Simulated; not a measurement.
# How long does CCSD(T) take for CH2GaInS?

CH2GaInS has 6 atoms, and is taken here as neutral and with spin multiplicity 1. A run at the CCSD(T)/def2-SVP level (100 basis functions) finished in 15 s, on 1 thread of an Arm Neoverse V2.

Neighbour distances include: In–Ga 2.92 Å, In–S 2.66 Å, Ga–S 2.49 Å, Ga–C 2.03 Å. Single points, run with an electronic-structure code. Settings: core potential. Each run used 1 thread of an Arm Neoverse V2.
- PBE0 (def2-TZVPD, 211 functions; also forces): 18 s; energy −2552.12484 hartree, HOMO–LUMO gap 3.85 eV, dipole 1.60 D
- MP2 (def2-TZVPP, 199 functions; 19 frozen orbitals): 9.9 s; energy −2549.91558 hartree, correlation energy −0.83896 hartree
- CCSD(T) (def2-SVP, 100 functions; 19 frozen orbitals): 15 s; energy −2549.23306 hartree, correlation energy −0.59367 hartree

No ratio to PBE0/def2-TZVPD is drawn for MP2/def2-TZVPP or CCSD(T)/def2-SVP, since the runs differ in settings.

Another geometry was used too. Neighbour distances include: In–Ga 3.28 Å, In–S 2.53 Å, Ga–S 2.58 Å, Ga–C 2.10 Å. Single point, run with an electronic-structure code. Settings: def2-SVP (100 functions); no search from other starts; core potential. r²SCAN-D4 took 3.9 s on 1 thread of an Arm Neoverse V2. Result: energy −2552.13647 hartree, HOMO–LUMO gap 3.17 eV.

The CCSD(T)/def2-SVP run was launched with `dft run input.yaml --threads 1 --pin off --max-ram 2610MiB --events-out events.jsonl --progress --plain --runs-dir runs`.

Each time is the wall time of a single run on a shared host, where other jobs can slow it. The times of the program are those of a development build of December 2026. Unless noted, its times include a search for a lower state from other starts. The results hold for the settings shown, and need not be converged.
